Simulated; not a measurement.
# How long does r²SCAN take for Ag2HgSnTe4?

The system is a crystal of composition Ag2HgSnTe4. A run at the r²SCAN level (8 atoms, 6×6×6 k mesh) needed 2.3 min, on 2 threads of an Arm Neoverse N1. Every run below took under five minutes.

Cell: 8 atoms, space group I-42m, edges of 7.938 Å, angles of 131.8°, 131.8° and 70.5°, 33.99 Å³ per atom. Single points with forces, stress and bands on a path, run with an electronic-structure code. Settings: a 6×6×6 k mesh; no spin polarisation. Each one ran with 2 threads of an Arm Neoverse N1.

| Method | Basis | Gap (eV) | Pressure (GPa) | Largest force (eV/Å) | Wall time |
| --- | --- | --- | --- | --- | --- |
| PBE | PAW, 420 eV | none | 1.2 | 0.157 | 73 s |
| r²SCAN | PAW, 500 eV | none | 0.0 | 0.002 | 2.3 min |

No ratio is drawn from the two times, since the runs differ in settings.

Starting cell: 8 atoms, space group I-42m, edges of 7.828 Å, angles of 131.6°, 131.6° and 70.9°, 32.87 Å³ per atom. Relaxation of cell and atoms, computed with an electronic-structure code. Settings: plane waves to 500 eV with PAW; a 6×6×6 k mesh; no spin polarisation. r²SCAN+rVV10 took 4.6 min on 4 threads of an Arm Neoverse V1. Result: relaxed volume 33.30 Å³/atom, no gap.

The r²SCAN run was launched with `dft run input.yaml --threads 2 --pin off --max-ram 3686MiB --backend cpu --events-out ev --progress --plain --runs-dir out`.

Times are wall-clock times, each measured once on a shared host, where other jobs can slow it. The program was a development build of December 2026, and later builds may differ in speed. Results belong to these settings; their convergence is not shown here.
